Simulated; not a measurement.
# The cost of calculations on MgNH

MgNH has 3 atoms, and is taken here as neutral and with spin multiplicity 1. A run at the CCSD(T)/def2-QZVPP level (150 basis functions) took 17 s, on 1 thread of an AMD EPYC 7B13 (Zen 3). Every run below took under a minute.

Neighbour distances: Mg–N 2.01 Å, Mg–H 1.70 Å. The geometry need not be a minimum. Single points, computed with an electronic-structure code.

| Method | Basis | Energy (hartree) | Correlation energy (hartree) | HOMO–LUMO gap (eV) | Dipole (D) | Wall time | Hardware | Notes |
| --- | --- | --- | --- | --- | --- | --- | --- | --- |
| BLYP | def2-QZVPP (150 functions) | −255.25130 | – | – | – | 5.5 s | 1 thread, AMD EPYC 7B13 (Zen 3) |  |
| PBE | def2-QZVPP (150 functions) | −255.05180 | – | – | – | 6.0 s | 1 thread, AMD EPYC 7B13 (Zen 3) |  |
| B97M-V | def2-QZVPP (150 functions) | −255.20371 | – | – | – | 12 s | 1 thread, AMD EPYC 7B13 (Zen 3) |  |
| r²SCAN | def2-QZVPP (150 functions) | −255.17972 | – | – | – | 7.5 s | 1 thread, AMD EPYC 7B13 (Zen 3) |  |
| HF | 6-31G (24 functions) | −254.42671 | – | 10.47 | 1.78 | 0.18 s | 1 thread, Arm Neoverse V2 | no search from other starts; also forces |
| B3LYP | def2-QZVPP (150 functions) | −255.27750 | – | – | – | 2.4 s | 1 thread, AMD EPYC 7B13 (Zen 3) |  |
| PBE0 | def2-QZVPP (150 functions) | −255.07099 | – | 2.32 | – | 2.0 s | 1 thread, AMD EPYC 7B13 (Zen 3) |  |
| ωB97M-V | def2-QZVPP (150 functions) | −255.22509 | – | 7.26 | – | 12 s | 1 thread, AMD EPYC 7B13 (Zen 3) |  |
| B2PLYP | def2-QZVPP (150 functions) | −255.09969 | – | – | – | 3.5 s | 1 thread, AMD EPYC 7B13 (Zen 3) | 6 frozen orbitals |
| MP2 | def2-SVPD (49 functions) | −254.49987 | −0.15697 | – | – | 0.63 s | 1 thread, Arm Neoverse V1 | 6 frozen orbitals; also forces |
| RPA@PBE | 6-31G (24 functions) | −254.65172 | −0.17939 | – | – | 6.0 s | 1 thread, Arm Neoverse V1 | 6 frozen orbitals; unrestricted |
| SC-NEVPT2(2,2) | 6-31G (24 functions) | −254.53271 | – | – | – | 0.69 s | 1 thread, Arm Neoverse V1 | frozen core |
| CCSD(T) | def2-QZVPP (150 functions) | −254.74060 | −0.24772 | – | – | 17 s | 1 thread, AMD EPYC 7B13 (Zen 3) | 6 frozen orbitals |
| CCSDT | 6-31G (24 functions) | −254.86150 | −0.12649 | – | – | 0.94 s | 1 thread, Arm Neoverse V2 | 6 frozen orbitals; scalar-relativistic |
| CCSDT(Q) | 6-31G (24 functions) | −254.55442 | −0.12770 | – | – | 1.3 s | 1 thread, Arm Neoverse V1 | 6 frozen orbitals |
| full CI | 6-31G (24 functions) | −254.55415 | – | – | – | 26 s | 1 thread, Arm Neoverse V1 | 6 frozen orbitals |

With matching settings and hardware, ωB97M-V/def2-QZVPP took about 1.9 times as long as PBE/def2-QZVPP, B2PLYP/def2-QZVPP about 0.57 times and CCSD(T)/def2-QZVPP about 2.7 times. A ratio under one can come from fewer iterations or a quieter host. No ratio to PBE/def2-QZVPP is drawn for some of the others, since the runs differ in hardware and settings. ⟨S²⟩ of the unrestricted determinant reaches 1.00, against 0.00 for a pure spin state.

The CCSD(T)/def2-QZVPP run was launched with `dft run in.yaml --threads 1 --pin off --events-out ev --progress --plain --max-ram 2393MiB`.

Times are wall-clock times, each measured once on a host shared with other jobs, which makes it rough. The program was a development build of December 2026, and later builds may differ in speed. Unless noted, its times include a search for a lower state from other starts. The results hold for the settings shown, and need not be converged.
